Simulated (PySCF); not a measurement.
# How long does PBE0 take for C7H12P?

C7H12P (SMILES C#CC[PH+](C)CC=C) has 20 atoms, and is taken here with a charge of +1 and with spin multiplicity 1. An NMR calculation at the PBE0/pcSseg-1 level (203 basis functions) needed 39 s in PySCF, on 1 thread of an Arm Neoverse V2.

Neighbour distances: C–P 1.79 to 1.82 Å, C–C 1.21 to 1.50 Å, P–H 1.41 Å, C–H 1.08 to 1.10 Å. NMR calculations, computed with PySCF 2.14.0 (with in-house routines). Settings: pcSseg-1 (203 functions); density fitting. Hardware for each run: 1 thread of an Arm Neoverse V2.
- PBE0 (continuum solvent, tetrahydrofuran): 39 s; mean C shielding 117.9 ppm, mean H shielding 27.41 ppm, HOMO–LUMO gap 7.43 eV
- ωB97X-D: 48 s; mean C shielding 118.1 ppm, mean H shielding 27.61 ppm, HOMO–LUMO gap 10.95 eV

No ratio is drawn from the two times, since the runs differ in settings.

Each time is the wall time of a single run on a host shared with other jobs, which makes it rough. Results belong to these settings; their convergence is not shown here.
